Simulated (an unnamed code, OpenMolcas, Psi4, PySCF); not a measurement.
# SnSe at 17 levels of theory: results, times and hardware

SnSe (SMILES [Se][Sn]) has 2 atoms, and is taken here as neutral and with spin multiplicity 1. A run at the full CI/STO-3G level (45 basis functions) finished in 2.1 s in the unnamed code, on 1 thread of an Arm Neoverse V1.

Neighbour distances: Sn–Se 2.33 Å. Single points, computed with the unnamed code.

| Method | Basis | Energy (hartree) | Correlation energy (hartree) | HOMO–LUMO gap (eV) | Wall time | Hardware | Notes |
| --- | --- | --- | --- | --- | --- | --- | --- |
| PBE | def2-TZVP (98 functions) | −2615.55525 | – | 2.96 | 4.8 s | 1 thread, Arm Neoverse V2 | core potential |
| revPBE | def2-TZVP (98 functions) | −2615.76504 | – | 2.97 | 4.8 s | 1 thread, Arm Neoverse V2 | core potential |
| r²SCAN | def2-TZVP (98 functions) | −2615.98044 | – | 3.27 | 9.3 s | 1 thread, Arm Neoverse V2 | core potential |
| HF | def2-TZVP (98 functions) | −2613.25292 | – | 9.05 | 2.8 s | 1 thread, Arm Neoverse V2 | core potential |
| B3LYP | def2-TZVP (98 functions) | −2616.02257 | – | 4.12 | 6.6 s | 1 thread, Arm Neoverse V2 | core potential |
| PBE0 | def2-TZVP (98 functions) | −2615.63271 | – | 4.52 | 6.6 s | 1 thread, Arm Neoverse V2 | core potential |
| ωB97M-V | def2-TZVP (98 functions) | −2615.72729 | – | 8.17 | 44 s | 1 thread, Arm Neoverse V2 | core potential |
| B2PLYP | def2-TZVP (98 functions) | −2615.33078 | – | – | 8.4 s | 1 thread, Arm Neoverse V2 | 13 frozen orbitals; core potential |
| MP2 | def2-TZVP (98 functions) | −2613.81741 | −0.56449 | – | 3.6 s | 1 thread, Arm Neoverse V2 | 13 frozen orbitals; core potential |
| RPA@PBE | def2-TZVP (98 functions) | −2614.01302 | −0.79477 | – | 8.7 s | 1 thread, Arm Neoverse V2 | 13 frozen orbitals; core potential |
| CCSD(T) | def2-TZVP (98 functions) | −2613.83172 | −0.57879 | – | 12 s | 1 thread, Arm Neoverse V2 | 13 frozen orbitals; core potential |
| CCSDT | STO-3G (45 functions) | −8336.95333 | −0.08290 | – | 1.8 s | 1 thread, Arm Neoverse V1 | 27 frozen orbitals |
| CCSDT(Q) | STO-3G (45 functions) | −8336.95300 | −0.08257 | – | 2.6 s | 1 thread, Arm Neoverse V1 | 27 frozen orbitals |
| full CI | STO-3G (45 functions) | −8336.95285 | – | – | 2.1 s | 1 thread, Arm Neoverse V1 | 27 frozen orbitals |

With matching settings and hardware, ωB97M-V/def2-TZVP took about 9.2 times as long as PBE/def2-TZVP, B2PLYP/def2-TZVP about 1.7 times and MP2/def2-TZVP about 0.75 times. A ratio under one can come from fewer iterations or a quieter host. No ratio to PBE/def2-TZVP is drawn for some of the others, because of different hardware or settings or searches for a lower state. MP2/def2-TZVP gives 98 % of the correlation energy of CCSD(T)/def2-TZVP.

The geometry is the same as above. Single points, run with Psi4 1.11. Settings: def2-TZVP (98 functions); core potential. Each one ran with 1 thread of an Intel Xeon at 2.5 GHz (Skylake/Cascade Lake).

| Method | Energy (hartree) | Correlation energy (hartree) | HOMO–LUMO gap (eV) | Dipole (D) | Notes |
| --- | --- | --- | --- | --- | --- |
| SVWN5 | −2612.18401 | – | 2.93 | 2.75 | also forces |
| r²SCAN | −2615.98015 | – | 3.27 | 2.94 | also forces |
| HF | −2613.25292 | – | 9.05 | 3.89 | also forces |
| PBE0 | −2615.63271 | – | 4.52 | 3.12 | also forces |
| B2PLYP | −2615.33080 | – | – | – | 13 frozen orbitals; density fitting for correlation |
| MP2 | −2613.81741 | −0.56449 | – | – | 13 frozen orbitals |
| MP3 | −2613.79995 | −0.54703 | – | – | 13 frozen orbitals |
| CCSD(T) | −2613.83171 | −0.57879 | – | – | 13 frozen orbitals |

MP2 gives 98 % of the correlation energy of CCSD(T).

The geometry is the same as above. Single points, run with PySCF 2.14.0. Settings: STO-3G (45 functions). Hardware for each run: 1 thread of an Arm Neoverse V2.

| Method | Energy (hartree) | Correlation energy (hartree) | HOMO–LUMO gap (eV) | Dipole (D) | Notes |
| --- | --- | --- | --- | --- | --- |
| PBE | −8339.19463 | – | 3.26 | 1.96 |  |
| r²SCAN | −8340.49146 | – | 3.53 | 2.23 |  |
| HF | −8336.87043 | – | 10.14 | 3.58 |  |
| PBE0 | −8339.73057 | – | 4.98 | 2.37 |  |
| B2PLYP | −8339.43523 | – | – | – | 27 frozen orbitals |
| MP2 | −8336.93825 | −0.06782 | – | – | 27 frozen orbitals |
| CISD | −8336.94185 | −0.07142 | – | – | 27 frozen orbitals |
| CCSD(T) | −8336.95217 | −0.08174 | – | – | 27 frozen orbitals |
| CCSDT(Q) | −8336.95300 | −0.08257 | – | – | 27 frozen orbitals |

CCSDT(Q) lies 0.83 millihartree below CCSD(T).

The geometry is the same as above. Single points, computed with OpenMolcas 26.06. Settings: def2-TZVP (98 functions); core potential. Hardware for each run: 1 thread of an Arm Neoverse V1.

| Method | Energy (hartree) | Correlation energy (hartree) | HOMO–LUMO gap (eV) | Dipole (D) | Notes |
| --- | --- | --- | --- | --- | --- |
| PBE | −2615.55526 | – | 2.96 | 2.79 | also forces |
| r²SCAN | −2615.98021 | – | 3.27 | 2.94 | also forces |
| HF | −2613.25292 | – | 9.05 | 3.89 | also forces |
| PBE0 | −2615.63271 | – | 4.52 | 3.12 | also forces |
| B2PLYP | −2615.33079 | – | – | – | 13 frozen orbitals |
| MP2 | −2613.81741 | −0.56449 | – | – | 13 frozen orbitals |
| CCSD(T) | −2613.83171 | −0.57879 | – | – | 13 frozen orbitals; Cholesky decomposition |

The full CI/STO-3G run was launched with `dft run molecule.yaml --threads 1 --pin off --max-ram 3480MiB --events-out events.jsonl --progress --plain --runs-dir runs`.

Each time is the wall time of a single run on a host shared with other jobs, which makes it rough. The times of the unnamed code are those of a development build of December 2026. Unless noted, its times include a search for a lower state from other starts. The results hold for the settings shown, and need not be converged.
